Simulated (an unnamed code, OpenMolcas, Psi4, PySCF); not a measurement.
# How long does CCSDT(Q) take for CaH?

CaH (SMILES [CaH]) has 2 atoms, and is taken here as neutral and with spin multiplicity 2. A run at the CCSDT(Q)/6-31G level (31 basis functions) finished in 6.3 s in the unnamed code, on 1 thread of an Arm Neoverse V1.

Neighbour distances: Ca–H 1.99 Å. Single points, computed with the unnamed code. Settings: unrestricted.

| Method | Basis | Energy (hartree) | Correlation energy (hartree) | Wall time | Hardware | Notes |
| --- | --- | --- | --- | --- | --- | --- |
| PBE | def2-TZVPP (50 functions) | −677.89987 | – | 8.1 s | 1 thread, Arm Neoverse V1 |  |
| revPBE | def2-TZVPP (50 functions) | −678.02584 | – | 8.7 s | 1 thread, Arm Neoverse V1 |  |
| r²SCAN | def2-TZVPP (50 functions) | −678.08565 | – | 8.1 s | 1 thread, Arm Neoverse V1 |  |
| HF | def2-TZVPP (50 functions) | −677.30041 | – | 0.73 s | 1 thread, Arm Neoverse V1 |  |
| B3LYP | def2-TZVPP (50 functions) | −678.15012 | – | 5.4 s | 1 thread, Arm Neoverse V1 |  |
| HSE06 | def2-TZVPP (50 functions) | −677.93818 | – | 4.8 s | 1 thread, Arm Neoverse V1 |  |
| PBE0 | def2-TZVPP (50 functions) | −677.94694 | – | 4.5 s | 1 thread, Arm Neoverse V1 |  |
| B2PLYP | def2-TZVPP (50 functions) | −677.97459 | – | 5.4 s | 1 thread, Arm Neoverse V1 | 5 frozen orbitals |
| MP2 | def2-TZVPP (50 functions) | −677.50394 | −0.20353 | 0.73 s | 1 thread, Arm Neoverse V1 | 5 frozen orbitals |
| RPA@PBE | def2-TZVPP (50 functions) | −677.64266 | −0.35877 | 11 s | 1 thread, Arm Neoverse V1 | 5 frozen orbitals |
| CCSD(T) | def2-TZVPP (50 functions) | −677.53214 | −0.23173 | 2.6 s | 1 thread, Arm Neoverse V1 | 5 frozen orbitals |
| CCSDT | 6-31G (31 functions) | −677.44171 | −0.18328 | 2.5 s | 1 thread, Arm Neoverse V1 | 5 frozen orbitals |
| CCSDT(Q) | 6-31G (31 functions) | −677.44202 | −0.18359 | 6.3 s | 1 thread, Arm Neoverse V1 | 5 frozen orbitals |
| CCSDTQ | 3-21G (19 functions) | −673.95707 | −0.02086 | 41 s | 1 thread, Intel Xeon 6975P-C (Granite Rapids) | 5 frozen orbitals |
| full CI | 3-21G (19 functions) | −673.95707 | – | 17 s | 1 thread, Arm Neoverse V1 | 5 frozen orbitals; also forces |

No ratio to PBE/def2-TZVPP is drawn for the higher levels, because of different hardware or settings or searches for a lower state. MP2/def2-TZVPP gives 88 % of the correlation energy of CCSD(T)/def2-TZVPP.

The geometry is the same as above. Single points, computed with Psi4 1.11. Settings: def2-TZVPP (50 functions); unrestricted. Hardware for each run: 1 thread of an Intel Xeon at 2.5 GHz (Skylake/Cascade Lake).

| Method | Energy (hartree) | Correlation energy (hartree) | Dipole (D) | Notes |
| --- | --- | --- | --- | --- |
| PBE | −677.89987 | – | 2.41 | also forces |
| r²SCAN | −678.08589 | – | 2.57 | also forces |
| HF | −677.30041 | – | 2.10 |  |
| ωB97X | −678.12307 | – | 2.21 | also forces |
| DSD-PBEP86 | −677.75069 | – | – | 5 frozen orbitals; density fitting for correlation |
| MP2 | −677.50394 | −0.20353 | – | 5 frozen orbitals |
| MP3 | −677.52587 | −0.22546 | – | 5 frozen orbitals |
| CCSD(T) | −677.53214 | −0.23173 | – | 5 frozen orbitals |

MP2 gives 88 % of the correlation energy of CCSD(T).

The geometry is the same as above. Single points, run with PySCF 2.14.0. Settings: unrestricted. Each one ran with 1 thread of an Arm Neoverse V1.

| Method | Basis | Energy (hartree) | Correlation energy (hartree) | Dipole (D) | Notes |
| --- | --- | --- | --- | --- | --- |
| PBE | def2-TZVPP (50 functions) | −677.89987 | – | 2.41 |  |
| r²SCAN | def2-TZVPP (50 functions) | −678.08567 | – | 2.57 |  |
| PBE0 | def2-TZVPP (50 functions) | −677.94694 | – | 2.38 |  |
| B2PLYP | def2-TZVPP (50 functions) | −677.97459 | – | – | 5 frozen orbitals |
| MP2 | STO-3G (14 functions) | −670.50318 | −0.01770 | – | 5 frozen orbitals |
| CISD | STO-3G (14 functions) | −670.51548 | −0.03000 | – | 5 frozen orbitals |
| CCSD(T) | def2-TZVPP (50 functions) | −677.53214 | −0.23173 | – | 5 frozen orbitals |
| CCSDT | def2-TZVPP (50 functions) | −677.53259 | −0.23218 | – | 5 frozen orbitals |

CCSDT/def2-TZVPP lies 0.45 millihartree below CCSD(T)/def2-TZVPP.

The geometry is the same as above. Single points, computed with OpenMolcas 26.06. Settings: def2-TZVPP (50 functions). Each one ran with 1 thread of an Arm Neoverse V1.

| Method | Energy (hartree) | Dipole (D) | Notes |
| --- | --- | --- | --- |
| PBE | −677.89987 | 2.41 | unrestricted; also forces |
| r²SCAN | −678.08558 | 2.57 | unrestricted; also forces |
| HF | −677.30041 | 2.10 | unrestricted; also forces |
| PBE0 | −677.94695 | 2.38 | unrestricted; also forces |
| CCSD(T) | −677.53213 | – | 5 frozen orbitals; restricted open-shell |

The CCSDT(Q)/6-31G run was launched with `dft run job.yaml --threads 1 --pin off --max-ram 3480MiB --events-out events.jsonl --progress --plain --runs-dir runs`.

Each time is the wall time of a single run on a host shared with other jobs, which makes it rough. The unnamed code was a development build of December 2026, and later builds may differ in speed. Unless noted, its times include a search for a lower state from other starts. Results belong to these settings; their convergence is not shown here.
